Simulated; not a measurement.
# How long does HSE06 take for Si15PO32?

The system is a supercell of composition Si15PO32 with a charge of +1 per cell. A run at the HSE06 level (48 atoms, 1×1×1 k mesh) finished in 8.2 s, on 8 threads of an AMD EPYC 9R45 (Zen 5), building on an earlier run. Every run below took under ten seconds.

Cell: 48 atoms, edges of 10.098 Å, angles of 119.6°, 119.6° and 90.7°, 15.27 Å³ per atom. Single points with forces, run with an electronic-structure code. Settings: no spin polarisation. Each run used 8 threads of an AMD EPYC 9R45 (Zen 5).

| Method | Basis | k mesh | Gap (eV) | Largest force (eV/Å) | Wall time | Notes |
| --- | --- | --- | --- | --- | --- | --- |
| PBE | PAW (an earlier set), 420 eV | 2×2×2 shifted | 5.77 | 0.062 | 6.4 s | started from an earlier run; also populations and analysis of states |
| r²SCAN | PAW (an earlier set), 500 eV | 1×1×1 | 5.99 | 0.379 | 2.2 s |  |
| HSE06 | PAW (an earlier set), 420 eV | 1×1×1 | 7.15 | 0.523 | 8.2 s | started from an earlier run; also populations and analysis of states |

No ratio to PBE is drawn for r²SCAN or HSE06, since the runs differ in settings.

The HSE06 run was launched with `dft run input.yaml --threads 8 --pin off --max-ram 18841MiB --backend cpu --events-out ev --progress --plain --runs-dir out`.

Each time is the wall time of a single run on a host shared with other jobs, which makes it rough. The times of the program are those of a development build of December 2026. Gaps lie between the cell's highest filled and lowest empty level on the k mesh. The 1×1×1 mesh is coarse, and a denser one would cost more. The results hold for the settings shown, and need not be converged.
